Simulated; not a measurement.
What PBE and CCSD(T) cost for HfSiN4H12O4

HfSiN4H12O4 has 22 atoms, and is taken here as neutral and with spin multiplicity 1. A run at the CCSD(T)/def2-TZVPP level took 84 s, on one NVIDIA H100 GPU and 4 threads of an AMD EPYC 7R13 (Zen 3).

Neighbour distances include: Hf–Si 3.45 Å, Hf–O 2.03 Å, Hf–N 2.06 to 2.50 Å, Si–O 1.61 to 1.67 Å. Single points, computed with an electronic-structure code. Settings: def2-TZVPP; core potential. Hardware for each run: one NVIDIA H100 GPU and 4 threads of an AMD EPYC 7R13 (Zen 3).

Method     Energy (hartree)  Dipole (D)  Wall time  Notes
PBE-D4     −864.64328        2.03        3.1 s      also forces
r²SCAN-D4  −865.09044        2.12        4.8 s      also forces
B3LYP-D4   −865.42560        2.13        5.0 s      also forces
PBE0-D4    −864.64732        2.14        3.6 s      also forces
ωB97M-V    −865.08283        2.21        8.2 s      also forces
PBE-QIDH   −864.41270        –           5.2 s
MP2        −863.65643        –           3.0 s
CCSD(T)    −863.77811        –           84 s

No ratio to PBE-D4 is drawn for the higher levels, because of different settings or a GPU on a shared host.

Each time is the wall time of a single run on a host shared with other jobs, which makes it rough. Other jobs may have used the GPU too. The times of the program are those of a development build of December 2026. Unless noted, its times include a search for a lower state from other starts. Results belong to these settings; their convergence is not shown here.
